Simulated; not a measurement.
# The cost of calculations on GeO2

GeO2 has 3 atoms, and is taken here with a charge of −1 and with spin multiplicity 4, which need not be its ground state. A run at the CCSD(T)/def2-TZVPPD level (134 basis functions) needed 12 s, on 4 threads of an Arm Neoverse V2, building on an earlier run.

Neighbour distances: Ge–O 1.81 Å. Single points, run with an electronic-structure code. Settings: unrestricted; no search from other starts; started from an earlier run. Hardware for each run: 4 threads of an Arm Neoverse V2.

| Method | Basis | Energy (hartree) | Correlation energy (hartree) | Wall time | Notes |
| --- | --- | --- | --- | --- | --- |
| PBE-D4 | def2-TZVPD (134 functions) | −2226.98145 | – | 1.7 s |  |
| r²SCAN-D4 | def2-TZVPD (134 functions) | −2227.35866 | – | 8.0 s |  |
| HF | def2-TZVPD (134 functions) | −2225.10371 | – | 2.1 s |  |
| B3LYP-D4 | def2-TZVPD (134 functions) | −2227.48292 | – | 4.2 s |  |
| PBE0-D4 | def2-TZVPD (134 functions) | −2227.00818 | – | 4.1 s |  |
| ωB97M-V | def2-TZVPD (134 functions) | −2227.26926 | – | 18 s |  |
| PBE-QIDH | def2-TZVPD (134 functions) | −2226.63829 | – | 4.1 s | 11 frozen orbitals |
| MP2 | def2-TZVPD (134 functions) | −2225.71101 | −0.60728 | 1.6 s | 11 frozen orbitals |
| RPA@PBE | def2-TZVPD (134 functions) | −2226.06078 | −1.08720 | 2.1 s | 11 frozen orbitals |
| CCSD(T) | def2-TZVPPD (134 functions) | −2225.77316 | −0.66942 | 12 s | 11 frozen orbitals |

No ratio to PBE-D4/def2-TZVPD is drawn for the higher levels, because of different settings or a start from an earlier run. The highest filled level lies above zero in at least one run, where the extra charge is then held only by the finite basis. The T1 diagnostic reaches 0.059, so coupled cluster is less dependable here than usual.

The CCSD(T)/def2-TZVPPD run was launched with `dft run in.yaml --threads 4 --pin off --events-out ev --progress --plain --max-ram 3916MiB`.

Times are wall-clock times, each measured once on a host shared with other jobs, which makes it rough. The program was a development build of December 2026, and later builds may differ in speed. Results belong to these settings; their convergence is not shown here.
